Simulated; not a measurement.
# How long does CCSD(T) take for C3H8BIn?

C3H8BIn (SMILES C=C[B](C)[InH2]) has 13 atoms, and is taken here as neutral and with spin multiplicity 1. A run at the CCSD(T)/def2-TZVPP level (286 basis functions) took 1.7 min, on 4 threads of an AMD EPYC 9R45 (Zen 5). Every run below took under five minutes.

Neighbour distances include: In–B 2.27 Å, C–C 1.34 Å, B–C 1.55 to 1.56 Å, In–H 1.74 Å. Single points, computed with an electronic-structure code. Settings: core potential. Each run used 4 threads of an AMD EPYC 9R45 (Zen 5).

| Method | Basis | Energy (hartree) | Correlation energy (hartree) | HOMO–LUMO gap (eV) | Dipole (D) | Wall time | Notes |
| --- | --- | --- | --- | --- | --- | --- | --- |
| LDA | def2-TZVPP (286 functions) | −332.36037 | – | 2.56 | – | 0.70 s |  |
| revPBE-D4 | def2-TZVPP (286 functions) | −334.14297 | – | 2.70 | – | 1.1 s |  |
| B97M-V | def2-TZVPP (286 functions) | −334.13085 | – | 3.16 | – | 3.5 s |  |
| r²SCAN-D4 | def2-TZVPP (286 functions) | −334.08497 | – | 3.08 | 2.18 | 2.0 s | also forces |
| HSE06-D4 | def2-TZVPP (286 functions) | −333.91523 | – | 3.88 | – | 1.6 s |  |
| PBE0-D4 | def2-TZVPP (286 functions) | −333.92685 | – | 4.65 | – | 1.4 s |  |
| r²SCAN0-D4 | def2-TZVPP (286 functions) | −334.04014 | – | 4.90 | – | 2.0 s |  |
| B2PLYP | def2-TZVPP (286 functions) | −333.74853 | – | – | – | 2.8 s | 8 frozen orbitals |
| MP2 | def2-QZVPP (550 functions) | −333.27472 | −1.11812 | – | – | 13 s | 8 frozen orbitals |
| RPA@PBE | def2-TZVPP (286 functions) | −333.55244 | −1.46353 | – | – | 3.0 s | 8 frozen orbitals |
| CCSD(T) | def2-TZVPP (286 functions) | −333.12310 | −0.97430 | – | – | 1.7 min | 8 frozen orbitals |

With matching settings and hardware, B2PLYP/def2-TZVPP took about 2.6 times as long as revPBE-D4/def2-TZVPP, RPA@PBE/def2-TZVPP about 2.8 times and CCSD(T)/def2-TZVPP about 97 times. No ratio to revPBE-D4/def2-TZVPP is drawn for r²SCAN-D4/def2-TZVPP or MP2/def2-QZVPP, since the runs differ in settings.

The CCSD(T)/def2-TZVPP run was launched with `dft run in.yaml --threads 4 --pin off --events-out ev --progress --plain --max-ram 10444MiB`.

Each time is the wall time of a single run on a host shared with other jobs, which makes it rough. The times of the program are those of a development build of December 2026. Unless noted, its times include a search for a lower state from other starts. The results hold for the settings shown, and need not be converged.
